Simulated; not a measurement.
# What r²SCAN and CCSD(T) cost for C5H7ClN2

C5H7ClN2 (SMILES Cc1cnn(C)c1Cl) has 15 atoms, and is taken here as neutral and with spin multiplicity 1. A run at the CCSD(T)/def2-SVP level (151 basis functions) finished in 37 s, on 4 threads of an Arm Neoverse V2. Every run below took under a minute.

Neighbour distances include: C–Cl 1.72 Å, N–N 1.35 Å, C–N 1.34 to 1.45 Å, C–C 1.40 to 1.50 Å. Single points, computed with an electronic-structure code. Each run used 4 threads of an Arm Neoverse V2.
- MP2 (def2-TZVPP, 357 functions; 12 frozen orbitals): 11 s; energy −763.31936 hartree, correlation energy −1.42392 hartree
- CCSD(T) (def2-SVP, 151 functions; 12 frozen orbitals): 37 s; energy −762.64813 hartree, correlation energy −1.24487 hartree

No ratio is drawn from the two times, since the runs differ in settings.

Another geometry was used too. Neighbour distances include: C–Cl 1.71 Å, N–N 1.33 Å, C–N 1.32 to 1.43 Å, C–C 1.38 to 1.49 Å. Single point, computed with an electronic-structure code. Settings: def2-SVP (151 functions); no search from other starts. r²SCAN-D4 took 1.7 s on 4 threads of an Arm Neoverse V2. Result: energy −763.86126 hartree.

The CCSD(T)/def2-SVP run was launched with `dft run input.yaml --threads 4 --pin off --max-ram 7830MiB --events-out events.jsonl --progress --plain --runs-dir runs`.

Times are wall-clock times, each measured once on a host shared with other jobs, which makes it rough. The program was a development build of December 2026, and later builds may differ in speed. Unless noted, its times include a search for a lower state from other starts. Results belong to these settings; their convergence is not shown here.
